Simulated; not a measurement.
# What PBE and CCSD(T) cost for CH3AlBF

CH3AlBF has 7 atoms, and is taken here as neutral and with spin multiplicity 1. A run at the CCSD(T)/def2-TZVPP level (177 basis functions) finished in 27 s, on 2 threads of an Arm Neoverse V2. Every run below took under a minute.

Neighbour distances include: Al–B 2.06 Å, C–F 1.34 Å, B–C 1.41 Å, Al–H 1.58 to 1.59 Å. Single points, run with an electronic-structure code. Settings: def2-TZVPP (177 functions). Each one ran with 2 threads of an Arm Neoverse V2.

| Method | Energy (hartree) | Correlation energy (hartree) | HOMO–LUMO gap (eV) | Wall time | Notes |
| --- | --- | --- | --- | --- | --- |
| PBE-D4 | −406.67041 | – | – | 1.4 s |  |
| r²SCAN-D4 | −406.88203 | – | – | 2.8 s |  |
| B3LYP-D4 | −407.03503 | – | – | 1.9 s |  |
| PBE0-D4 | −406.69905 | – | 4.10 | 1.9 s |  |
| ωB97M-V | −406.91869 | – | – | 6.5 s |  |
| CCSD(T) | −406.24806 | −0.62430 | – | 27 s | 8 frozen orbitals |

With matching settings and hardware, r²SCAN-D4 took about 1.9 times as long as PBE-D4, ωB97M-V about 4.5 times and CCSD(T) about 19 times.

The CCSD(T) run was launched with `dft run in.yaml --threads 2 --pin off --events-out ev --progress --plain --max-ram 4352MiB`.

Times are wall-clock times, each measured once on a shared host, where other jobs can slow it. The times of the program are those of a development build of December 2026. Unless noted, its times include a search for a lower state from other starts. The results hold for the settings shown, and need not be converged.
